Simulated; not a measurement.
# What PBE and PBE0 cost for CuNH3I

CuNH3I has 6 atoms, and is taken here with a charge of −1 and with spin multiplicity 2. A run at the PBE0-D4/def2-TZVPD level (171 basis functions) took 5.0 s, on 4 threads of an Arm Neoverse V2, building on an earlier run.

Neighbour distances: Cu–I 2.39 Å, Cu–N 1.95 Å, N–H 1.02 Å. Single points, computed with an electronic-structure code. Settings: def2-TZVPD (171 functions); unrestricted; no search from other starts; core potential; started from an earlier run. Hardware for each run: 4 threads of an Arm Neoverse V2.
- PBE-D4: 3.2 s; energy −1994.60430 hartree
- r²SCAN-D4: 8.0 s; energy −1994.99470 hartree
- PBE0-D4: 5.0 s; energy −1994.62628 hartree

No ratio to PBE-D4 is drawn for r²SCAN-D4 or PBE0-D4, because of a start from an earlier run. The highest filled level lies above zero in at least one run, where the extra charge is then held only by the finite basis.

The PBE0-D4 run was launched with `dft run in.yaml --threads 4 --pin off --events-out ev --progress --plain --max-ram 3916MiB`.

Times are wall-clock times, each measured once on a shared host, where other jobs can slow it. The program was a development build of December 2026, and later builds may differ in speed. The results hold for the settings shown, and need not be converged.
